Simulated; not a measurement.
# What PBE and r²SCAN cost for CeB6

The system is a crystal of composition CeB6. A run at the r²SCAN level (7 atoms, 4×4×4 k mesh) finished in 4.4 s, on 1 thread of an Intel Xeon 6975P-C (Granite Rapids). Every run below took under a minute.

Cell: 7 atoms, space group Pm-3m, edges of 4.181 Å, angles of 90°, 10.44 Å³ per atom. Single point with forces, stress and fields on a grid, run with an electronic-structure code. Settings: plane waves to 500 eV with PAW; a 4×4×4 k mesh; no spin polarisation. r²SCAN took 4.4 s on 1 thread of an Intel Xeon 6975P-C (Granite Rapids). Result: no gap, pressure −8.8 GPa, largest force 0.070 eV/Å.

Another cell: 7 atoms, space group Pm-3m, edges of 4.173 Å, angles of 90°, 10.38 Å³ per atom. Single point with forces, stress, DOS, Bader charges, populations and fields on a grid, computed with an electronic-structure code. Settings: plane waves to 420 eV with PAW; a 6×6×6 k mesh; no spin polarisation; started from an earlier run. PBE took 38 s on 1 thread of an Arm Neoverse V1. Result: no gap, pressure −5.4 GPa, largest force 0.878 eV/Å.

The forces show that the atoms are well away from equilibrium.

The r²SCAN run was launched with `dft run input.yaml --threads 1 --pin off --max-ram 2560MiB --backend cpu --events-out ev --progress --plain --runs-dir out`.

Each time is the wall time of a single run on a shared host, where other jobs can slow it. The program was a development build of December 2026, and later builds may differ in speed. The results hold for the settings shown, and need not be converged.
